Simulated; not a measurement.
How long does CCSD(T) take for C3H5Ga?

C3H5Ga (SMILES C=[C](C)[Ga]) has 9 atoms, and is taken here as neutral and with spin multiplicity 1. A run at the CCSD(T)/def2-SVP level (99 basis functions) finished in 8.1 s, on 2 threads of an Intel Xeon at 2.7 GHz. Every run below took under ten seconds.

Neighbour distances: Ga–C 2.04 Å, C–C 1.34 to 1.50 Å, C–H 1.10 Å. Single points, run with an electronic-structure code. Hardware for each run: 2 threads of an Intel Xeon at 2.7 GHz.

Method   Basis                       Energy (hartree)  Correlation energy (hartree)  Wall time  Notes
MP2      def2-TZVPP (211 functions)  −2040.46628       −0.70084                      6.0 s      12 frozen orbitals
CCSD(T)  def2-SVP (99 functions)     −2040.04738       −0.65854                      8.1 s      12 frozen orbitals

No cost ratio is given, since the runs differ in settings.

Another geometry was used too. Neighbour distances: Ga–C 2.14 Å, C–C 1.34 to 1.52 Å, C–H 1.09 Å. Single point, run with an electronic-structure code. Settings: def2-SVP (99 functions); no search from other starts. r²SCAN-D4 took 1.7 s on 2 threads of an Intel Xeon at 2.7 GHz. Result: energy −2041.71211 hartree.

The CCSD(T)/def2-SVP run was launched with:
    dft run input.yaml --threads 2 --pin off --max-ram 4350MiB --events-out events.jsonl --progress --plain --runs-dir runs

Each time is the wall time of a single run on a shared host, where other jobs can slow it. The program was a development build of December 2026, and later builds may differ in speed. Unless noted, its times include a search for a lower state from other starts. The results hold for the settings shown, and need not be converged.
